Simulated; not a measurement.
# C12H28O2Si at 3 levels of theory: results, times and hardware

C12H28O2Si has 43 atoms, and is taken here as neutral and with spin multiplicity 3, which need not be its ground state. A run at the PBE0-D4/def2-TZVP level (639 basis functions) finished in 24 s, on one NVIDIA H100 GPU and 2 threads of an AMD EPYC 7R13 (Zen 3). Every run below took under a minute.

Neighbour distances include: Si–O 1.66 to 1.67 Å, Si–C 1.88 to 1.89 Å, C–O 1.43 Å, C–C 1.53 Å. Single points, run with an electronic-structure code. Settings: def2-TZVP (639 functions); unrestricted; no search from other starts; density fitting. Each one ran with one NVIDIA H100 GPU and 2 threads of an AMD EPYC 7R13 (Zen 3).

| Method | Energy (hartree) | Wall time | Notes |
| --- | --- | --- | --- |
| PBE-D4 | −913.27569 | 12 s | started from an earlier run |
| r²SCAN-D4 | −913.83021 | 14 s | started from an earlier run |
| PBE0-D4 | −913.36400 | 24 s |  |

No ratio to PBE-D4 is drawn for r²SCAN-D4 or PBE0-D4, because of different settings or a start from an earlier run.

The PBE0-D4 run was launched with `dft run in.yaml --threads 2 --pin off --events-out ev --progress --plain --max-ram 32768MiB --backend cuda --devices 0, --max-vram 18GiB`.

Times are wall-clock times, each measured once on a shared host, where other jobs can slow it. Other jobs may have used the GPU too. The program was a development build of December 2026, and later builds may differ in speed. The results hold for the settings shown, and need not be converged.
